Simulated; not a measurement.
# Mg4Ga7AlO16: results and run times by method

The system is a periodic cell of composition Mg4Ga7AlO16. A run at the HSE06 level (56 atoms, 1×1×1 shifted k mesh) needed 47 s, on one NVIDIA H100 GPU and 2 threads of an AMD EPYC 7R13 (Zen 3).

Cell: 56 atoms, space group Cmm2, edges of 8.330 Å, angles of 90°, 10.32 Å³ per atom. Single point with forces, populations, fields on a grid and analysis of states, run with an electronic-structure code. Settings: plane waves to 420 eV with PAW; a 1×1×1 shifted k mesh; no spin polarisation; symmetry off. HSE06 took 47 s on one NVIDIA H100 GPU and 2 threads of an AMD EPYC 7R13 (Zen 3). Result: gap 6.33 eV, largest force 0.132 eV/Å.

Starting cell: 56 atoms, space group P1, edges of 8.329 Å, angles of 90°, 10.32 Å³ per atom. Relaxation of the atoms and part of the cell, run with an electronic-structure code. Further output: populations. Settings: plane waves to 420 eV with PAW; a 1×1×1 shifted k mesh; no spin polarisation; symmetry off. PBEsol took 25 s on one NVIDIA H100 GPU and 2 threads of an AMD EPYC 7R13 (Zen 3). Result: relaxed volume 10.32 Å³/atom, gap 4.52 eV.

The HSE06 run was launched with `dft run in.yaml --threads 2 --pin off --max-ram 30400MiB --runs-dir r --events-out ev --progress --plain --backend cuda --devices 0, --max-vram 18GiB`.

Times are wall-clock times, each measured once on a host shared with other jobs, which makes it rough. Other jobs may have used the GPU too. The program was a development build of December 2026, and later builds may differ in speed. Gaps are read on the k mesh, which can miss the band edges. The 1×1×1 mesh is coarse, and a denser one would cost more. Results belong to these settings; their convergence is not shown here.
